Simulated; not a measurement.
# SnAsH3Te at 2 levels of theory: results, times and hardware

SnAsH3Te (SMILES [AsH]=[Te]=[SnH2]) has 6 atoms, and is taken here as neutral and with spin multiplicity 1. A run at the r²SCAN-D4/def2-SVP level (99 basis functions) needed 1.3 s, on 1 thread of an AMD EPYC 9R45 (Zen 5).

Neighbour distances: Sn–Te 2.87 Å, As–Te 2.40 Å, Sn–H 1.76 to 1.77 Å, As–H 1.50 Å. Single points, computed with an electronic-structure code. Hardware for each run: 1 thread of an AMD EPYC 9R45 (Zen 5).

| Method | Basis | Energy (hartree) | Wall time | Notes |
| --- | --- | --- | --- | --- |
| r²SCAN-D4 | def2-SVP (99 functions) | −2719.87879 | 1.3 s | no search from other starts; core potential |
| HF | STO-3G (75 functions) | −14721.39697 | 1.2 s |  |

No cost ratio is given, since the runs differ in settings.

The r²SCAN-D4/def2-SVP run was launched with `dft run input.yaml --threads 1 --pin off --max-ram 2610MiB --events-out events.jsonl --progress --plain --runs-dir runs`.

Times are wall-clock times, each measured once on a host shared with other jobs, which makes it rough. The program was a development build of December 2026, and later builds may differ in speed. Unless noted, its times include a search for a lower state from other starts. Results belong to these settings; their convergence is not shown here.
